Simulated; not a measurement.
# What PBE and HSE06 cost for LiNH2

The system is a crystal of composition LiNH2. A run at the HSE06 level (8 atoms, 4×4×4 k mesh) took 16 s, on 4 threads of an Arm Neoverse V1. Every run below took under a minute.

Cell: 8 atoms, space group P-42_1m, edges of 3.580, 3.580 and 4.617 Å, angles of 90°, 7.39 Å³ per atom. Single points with forces, stress and bands on a path, computed with an electronic-structure code. Settings: no spin polarisation. Each run used 4 threads of an Arm Neoverse V1.
- PBE (plane waves to 420 eV with PAW; 8×8×6 mesh): 2.5 s; gap 3.65 eV, pressure 2.9 GPa, largest force 0.259 eV/Å
- r²SCAN (plane waves to 500 eV with PAW; 8×8×6 mesh; also fields on a grid): 5.2 s; gap 4.16 eV, pressure 0.4 GPa, largest force 0.055 eV/Å
- HSE06 (plane waves to 420 eV with PAW; 4×4×4 mesh): 16 s; gap 5.12 eV, pressure 0.4 GPa, largest force 0.164 eV/Å
- PBE0 (plane waves to 420 eV with PAW; 4×4×4 mesh; also fields on a grid): 17 s; gap 5.85 eV, pressure 0.4 GPa, largest force 0.170 eV/Å

No ratio to PBE is drawn for r²SCAN, HSE06 or PBE0, since the runs differ in settings.

Starting cell: 8 atoms, space group P-42_1m, edges of 3.582, 3.582 and 4.397 Å, angles of 90°, 7.05 Å³ per atom. Relaxation of cell and atoms, computed with an electronic-structure code. Settings: plane waves to 500 eV with PAW; a 6×6×6 k mesh; no spin polarisation. r²SCAN+rVV10 took 20 s on 4 threads of an Arm Neoverse V1. Result: relaxed volume 7.39 Å³/atom, gap 4.09 eV.

The HSE06 run was launched with `dft run input.yaml --threads 4 --pin off --max-ram 5529MiB --backend cpu --events-out ev --progress --plain --runs-dir out`.

Times are wall-clock times, each measured once on a shared host, where other jobs can slow it. The times of the program are those of a development build of December 2026. Gaps are read on the k mesh, which can miss the band edges. The results hold for the settings shown, and need not be converged.
